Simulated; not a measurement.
# The cost of calculations on AlBGeSiH6O

AlBGeSiH6O has 11 atoms, and is taken here as neutral and with spin multiplicity 1. A run at the CCSD(T)/def2-TZVPP level (278 basis functions) took 5.1 min, on 4 threads of an AMD EPYC 7R43 (Zen 3).

Neighbour distances include: Ge–Si 2.39 Å, Al–Si 2.63 Å, Si–O 1.68 Å, Al–O 1.74 Å. Single points, run with an electronic-structure code. Hardware for each run: 4 threads of an AMD EPYC 7R43 (Zen 3).

| Method | Basis | Energy (hartree) | Correlation energy (hartree) | HOMO–LUMO gap (eV) | Dipole (D) | Wall time | Notes |
| --- | --- | --- | --- | --- | --- | --- | --- |
| BLYP-D4 | def2-TZVPP (278 functions) | −2712.72515 | – | 1.55 | – | 3.7 s |  |
| revPBE-D4 | def2-TZVPP (278 functions) | −2712.39908 | – | 1.53 | – | 3.6 s |  |
| B97M-V | def2-TZVPP (278 functions) | −2712.16035 | – | 1.85 | – | 15 s |  |
| r²SCAN-D4 | def2-TZVPP (278 functions) | −2712.56805 | – | 1.86 | 1.35 | 8.0 s | also forces |
| HSE06-D4 | def2-TZVPP (278 functions) | −2712.05391 | – | 2.60 | – | 6.5 s |  |
| PBE0-D4 | def2-TZVPP (278 functions) | −2712.07225 | – | 3.37 | – | 6.5 s |  |
| r²SCANh-D4 | def2-TZVPP (278 functions) | −2712.55141 | – | 2.55 | – | 9.5 s |  |
| B2PLYP | def2-TZVPP (278 functions) | −2711.99745 | – | – | – | 12 s | 21 frozen orbitals |
| MP2 | def2-QZVPP (523 functions) | −2710.48690 | −1.08377 | – | – | 49 s | 21 frozen orbitals |
| RPA@PBE | def2-TZVPP (278 functions) | −2710.59089 | −1.33555 | – | – | 8.0 s | 21 frozen orbitals |
| CCSD(T) | def2-TZVPP (278 functions) | −2710.20132 | −0.86110 | – | – | 5.1 min | 21 frozen orbitals |

At the same numerical settings on the same kind of machine, B2PLYP/def2-TZVPP took about 3.3 times as long as BLYP-D4/def2-TZVPP, RPA@PBE/def2-TZVPP about 2.2 times and CCSD(T)/def2-TZVPP about 83 times. No ratio to BLYP-D4/def2-TZVPP is drawn for r²SCAN-D4/def2-TZVPP or MP2/def2-QZVPP, since the runs differ in settings.

The CCSD(T)/def2-TZVPP run was launched with `dft run in.yaml --threads 4 --pin off --events-out ev --progress --plain --max-ram 10444MiB`.

Times are wall-clock times, each measured once on a host shared with other jobs, which makes it rough. The times of the program are those of a development build of December 2026. Unless noted, its times include a search for a lower state from other starts. Results belong to these settings; their convergence is not shown here.
